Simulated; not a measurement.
# How long does PBE0 take for AlBNH5O?

AlBNH5O (SMILES NB[O][AlH2]) has 9 atoms, and is taken here as neutral and with spin multiplicity 1. A geometry optimisation at the PBE0/cc-pVDZ level (85 basis functions) took 42 s, on 2 threads of an Arm Neoverse V1.

Neighbour distances at the start include: Al–O 1.84 Å, B–O 1.48 Å, B–N 1.47 Å, Al–H 1.57 to 1.67 Å. Geometry optimisations, run with an electronic-structure code.

| Method | Basis | Energy (hartree) | Dipole (D) | Wall time | Hardware |
| --- | --- | --- | --- | --- | --- |
| revPBE | def2-SVP (85 functions) | −400.08692 | 1.57 | 48 s | 1 thread, Arm Neoverse V2 |
| PBE0 | cc-pVDZ (85 functions) | −400.08782 | 1.28 | 42 s | 2 threads, Arm Neoverse V1 |

No cost ratio is given, since the runs differ in hardware and settings.

The PBE0/cc-pVDZ run was launched with `dft run input.yaml --threads 2 --pin off --max-ram 3072MiB --backend cpu --events-out ev --progress --plain --runs-dir out`.

Each time is the wall time of a single run on a shared host, where other jobs can slow it. The program was a development build of December 2026, and later builds may differ in speed. Unless noted, its times include a search for a lower state from other starts. Results belong to these settings; their convergence is not shown here.
